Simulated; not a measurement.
# Timings for CH2SSiSn: HF and r²SCAN

CH2SSiSn has 6 atoms, and is taken here as neutral and with spin multiplicity 1. A run at the r²SCAN-D4/def2-SVP level (86 basis functions) took 4.2 s, on 1 thread of an Intel Xeon at 2.5 GHz (Skylake/Cascade Lake).

Neighbour distances include: Sn–C 2.04 Å, Si–S 1.99 Å, Si–C 1.86 Å, Si–H 1.46 Å. Single points, computed with an electronic-structure code. Each one ran with 1 thread of an Intel Xeon at 2.5 GHz (Skylake/Cascade Lake).
- r²SCAN-D4 (def2-SVP, 86 functions; no search from other starts; core potential): 4.2 s; energy −941.02716 hartree
- HF (STO-3G, 52 functions): 3.6 s; energy −6680.49885 hartree

No ratio is drawn from the two times, since the runs differ in settings.

The r²SCAN-D4/def2-SVP run was launched with `dft run input.yaml --threads 1 --pin off --max-ram 2610MiB --events-out events.jsonl --progress --plain --runs-dir runs`.

Times are wall-clock times, each measured once on a host shared with other jobs, which makes it rough. The times of the program are those of a development build of December 2026. Unless noted, its times include a search for a lower state from other starts. The results hold for the settings shown, and need not be converged.
